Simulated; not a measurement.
# The cost of calculations on SeS3

SeS3 has 4 atoms, and is taken here with a charge of −1 and with spin multiplicity 4, which need not be its ground state. A run at the CCSD(T)/def2-SVPD level (122 basis functions) took 37 s, on 2 threads of an Intel Xeon 6975P-C (Granite Rapids), building on an earlier run. Every run below took under a minute.

Neighbour distances: Se–S 2.12 Å, S–S 1.98 Å. No bond of normal length joins SeS and S2, which come within 3.27 Å. Single points, run with an electronic-structure code. Settings: unrestricted; no search from other starts; started from an earlier run. Hardware for each run: 2 threads of an Intel Xeon 6975P-C (Granite Rapids).

| Method | Basis | Energy (hartree) | Correlation energy (hartree) | Wall time | Notes |
| --- | --- | --- | --- | --- | --- |
| BLYP-D4 | def2-TZVPD (195 functions) | −3596.31296 | – | 3.8 s |  |
| PBE-D4 | def2-TZVPD (195 functions) | −3595.39728 | – | 3.0 s |  |
| r²SCAN-D4 | def2-TZVPD (195 functions) | −3596.16008 | – | 7.0 s |  |
| HF | def2-TZVPD (195 functions) | −3592.51952 | – | 15 s |  |
| PBE0-D4 | def2-TZVPD (195 functions) | −3595.54693 | – | 7.0 s |  |
| r²SCAN0-D4 | def2-TZVPD (195 functions) | −3596.12654 | – | 11 s |  |
| B2PLYP | def2-TZVPD (195 functions) | −3595.48285 | – | 13 s | 24 frozen orbitals |
| MP2 | def2-TZVPD (195 functions) | −3593.28004 | −0.76047 | 7.5 s | 24 frozen orbitals |
| RPA@PBE | def2-TZVPD (195 functions) | −3593.70362 | −1.25286 | 6.0 s | 24 frozen orbitals |
| CCSD(T) | def2-SVPD (122 functions) | −3592.52133 | −0.69993 | 37 s | 24 frozen orbitals |

No ratio to PBE-D4/def2-TZVPD is drawn for the higher levels, because of different settings or a start from an earlier run.

The CCSD(T)/def2-SVPD run was launched with `dft run in.yaml --threads 2 --pin off --events-out ev --progress --plain --max-ram 4352MiB`.

Times are wall-clock times, each measured once on a shared host, where other jobs can slow it. The program was a development build of December 2026, and later builds may differ in speed. The results hold for the settings shown, and need not be converged.
